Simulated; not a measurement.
The cost of calculations on C2H5AlO2

C2H5AlO2 (SMILES [CH3][AlH][O]C=O) has 10 atoms, and is taken here as neutral and with spin multiplicity 1. A geometry optimisation at the PBE0-D4/def2-mTZVP level (123 basis functions) needed 77 s, on 2 threads of an Intel Xeon Platinum 8488C (Sapphire Rapids). Every run below took under five minutes.

Neighbour distances at the start include: Al–O 1.85 Å, Al–C 1.93 Å, C–O 1.32 to 1.40 Å, Al–H 1.62 Å. Geometry optimisations, computed with an electronic-structure code.

Method   Basis                       Energy (hartree)  Dipole (D)  Wall time  Hardware
PBE-D4   def2-SVP (99 functions)     −471.53927        1.19        33 s       4 threads, Arm Neoverse V2
PBE0-D4  def2-mTZVP (123 functions)  −471.89862        1.43        77 s       2 threads, Intel Xeon Platinum 8488C (Sapphire Rapids)

No cost ratio is given, since the runs differ in hardware and settings.

The PBE0-D4/def2-mTZVP run was launched with:
    dft run input.yaml --threads 2 --pin off --max-ram 3072MiB --backend cpu --events-out ev --progress --plain --runs-dir out

Times are wall-clock times, each measured once on a host shared with other jobs, which makes it rough. The program was a development build of December 2026, and later builds may differ in speed. Unless noted, its times include a search for a lower state from other starts. The results hold for the settings shown, and need not be converged.
